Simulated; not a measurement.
Timings for CH5BrGe: LDA, CCSD(T) and more

CH5BrGe (SMILES [GeH3][CH2]Br) has 8 atoms, and is taken here as neutral and with spin multiplicity 1. A run at the CCSD(T)/def2-TZVPP level (197 basis functions) finished in 62 s, on 4 threads of an Arm Neoverse V2. Every run below took under five minutes.

Neighbour distances: C–Br 1.94 Å, Ge–C 1.96 Å, Ge–H 1.53 to 1.54 Å, C–H 1.09 Å. Single points, computed with an electronic-structure code. Each one ran with 4 threads of an Arm Neoverse V2.

Method     Basis                       Energy (hartree)  Correlation energy (hartree)  HOMO–LUMO gap (eV)  Dipole (D)  Wall time  Notes
LDA        def2-TZVPP (197 functions)  −4685.15262       –                             5.11                –           0.75 s
BLYP-D4    def2-TZVPP (197 functions)  −4692.33766       –                             5.12                –           1.2 s
B97M-V     def2-TZVPP (197 functions)  −4691.42946       –                             5.84                –           6.0 s
r²SCAN-D4  def2-TZVPP (197 functions)  −4692.22721       –                             5.72                1.70        2.9 s      also forces
HSE06-D4   def2-TZVPP (197 functions)  −4691.67166       –                             6.62                –           2.1 s
LC-ωPBE    def2-TZVPP (197 functions)  −4691.62899       –                             12.41               –           1.6 s
PBE0-D4    def2-TZVPP (197 functions)  −4691.66996       –                             7.40                –           1.8 s
B2PLYP     def2-TZVPP (197 functions)  −4691.48296       –                             –                   –           3.2 s      19 frozen orbitals
MP2        def2-QZVPP (385 functions)  −4689.97377       −1.31291                      –                   –           12 s       19 frozen orbitals
RPA@PBE    def2-TZVPP (197 functions)  −4689.66230       −1.14878                      –                   –           2.9 s      19 frozen orbitals
CCSD(T)    def2-TZVPP (197 functions)  −4689.34195       −0.77466                      –                   –           62 s       19 frozen orbitals

At the same numerical settings on the same kind of machine, B2PLYP/def2-TZVPP took about 2.5 times as long as BLYP-D4/def2-TZVPP, RPA@PBE/def2-TZVPP about 2.3 times and CCSD(T)/def2-TZVPP about 50 times. No ratio to BLYP-D4/def2-TZVPP is drawn for r²SCAN-D4/def2-TZVPP or MP2/def2-QZVPP, since the runs differ in settings.

The CCSD(T)/def2-TZVPP run was launched with:
    dft run in.yaml --threads 4 --pin off --events-out ev --progress --plain --max-ram 10444MiB

Each time is the wall time of a single run on a host shared with other jobs, which makes it rough. The program was a development build of December 2026, and later builds may differ in speed. Unless noted, its times include a search for a lower state from other starts. Results belong to these settings; their convergence is not shown here.
